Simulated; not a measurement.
# The cost of calculations on C5H6N2OSi

C5H6N2OSi (SMILES O=Cc1ncc([SiH3])cn1) has 15 atoms, and is taken here as neutral and with spin multiplicity 1. A run at the CCSD(T)/def2-SVP level (160 basis functions) finished in 97 s, on 2 threads of an Intel Xeon at 2.7 GHz. Every run below took under five minutes.

Neighbour distances include: Si–C 1.88 Å, C–O 1.20 Å, C–N 1.32 to 1.33 Å, C–C 1.40 to 1.50 Å. Single points, computed with an electronic-structure code. Each one ran with 2 threads of an Intel Xeon at 2.7 GHz.
- MP2 (def2-TZVPP, 374 functions; 13 frozen orbitals): 32 s; energy −667.16844 hartree, correlation energy −1.50845 hartree
- CCSD(T) (def2-SVP, 160 functions; 13 frozen orbitals): 97 s; energy −666.45951 hartree, correlation energy −1.33051 hartree

No cost ratio is given, since the runs differ in settings.

Another geometry was used too. Neighbour distances include: Si–C 1.89 Å, C–O 1.20 Å, C–N 1.32 to 1.33 Å, C–C 1.40 to 1.49 Å. Single point, computed with an electronic-structure code. Settings: def2-SVP (160 functions); no search from other starts. r²SCAN-D4 took 3.3 s on 2 threads of an Intel Xeon at 2.7 GHz. Result: energy −667.72585 hartree, HOMO–LUMO gap 2.90 eV.

The CCSD(T)/def2-SVP run was launched with `dft run input.yaml --threads 2 --pin off --max-ram 5220MiB --events-out events.jsonl --progress --plain --runs-dir runs`.

Times are wall-clock times, each measured once on a host shared with other jobs, which makes it rough. The times of the program are those of a development build of December 2026. Unless noted, its times include a search for a lower state from other starts. The results hold for the settings shown, and need not be converged.
